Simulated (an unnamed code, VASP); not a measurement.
# CsCd4As3: PBEsol and r²SCAN

The system is a crystal of composition CsCd4As3. A relaxation of cell and atoms at the r²SCAN+rVV10 level (8 atoms, 6×6×6 k mesh) took 1.7 min in the unnamed code, on 4 threads of an Arm Neoverse V1.

Starting cell: 8 atoms, space group R-3m, edges of 12.808 Å, angles of 20.1°, 27.27 Å³ per atom. Relaxation of cell and atoms, computed with the unnamed code. Settings: plane waves to 500 eV with PAW; a 6×6×6 k mesh; no spin polarisation. r²SCAN+rVV10 took 1.7 min on 4 threads of an Arm Neoverse V1. Result: relaxed volume 27.70 Å³/atom, no gap.

The cell is the same as at the start above. Single point with forces and stress, computed with VASP 6.6.1. Settings: plane waves to 500 eV with PAW (As, Cd, Cs_sv); a 6×6×6 k mesh; no spin polarisation; PBEsol. Result: no gap, pressure 0.3 GPa, largest force 0.045 eV/Å.

The r²SCAN+rVV10 run was launched with `dft run input.yaml --threads 4 --pin off --max-ram 4608MiB --backend cpu --events-out ev --progress --plain --runs-dir out`.

Times are wall-clock times, each measured once on a host shared with other jobs, which makes it rough. The times of the unnamed code are those of a development build of December 2026. The results hold for the settings shown, and need not be converged.
